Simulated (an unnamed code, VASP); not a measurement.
# Timings for YCuF4: r²SCAN

The system is a crystal of composition YCuF4. A relaxation of cell and atoms at the r²SCAN+rVV10 level (6 atoms, 4×4×6 k mesh) finished in 2.9 min in the unnamed code, on 2 threads of an Arm Neoverse N1.

Starting cell: 6 atoms, space group Cmmm, edges of 5.075, 5.075 and 3.487 Å, angles of 90°, 90° and 85°, 14.91 Å³ per atom. Relaxation of cell and atoms, computed with the unnamed code. Settings: plane waves to 500 eV with PAW; a 4×4×6 k mesh; no spin polarisation. r²SCAN+rVV10 took 2.9 min on 2 threads of an Arm Neoverse N1. Result: relaxed volume 14.21 Å³/atom, gap 0.87 eV.

The cell is the same as at the start above. Single point with forces and stress, run with VASP 6.6.1. Settings: plane waves to 600 eV with PAW (Cu, F, Y_sv); a 4×4×6 k mesh; no spin polarisation; PBEsol. Result: gap 0.48 eV, pressure −0.2 GPa, largest force 0.013 eV/Å.

The r²SCAN+rVV10 run was launched with `dft run input.yaml --threads 2 --pin off --max-ram 2211MiB --backend cpu --events-out ev --progress --plain --runs-dir out`.

Times are wall-clock times, each measured once on a shared host, where other jobs can slow it. The times of the unnamed code are those of a development build of December 2026. Gaps are read on the k mesh, which can miss the band edges. Results belong to these settings; their convergence is not shown here.
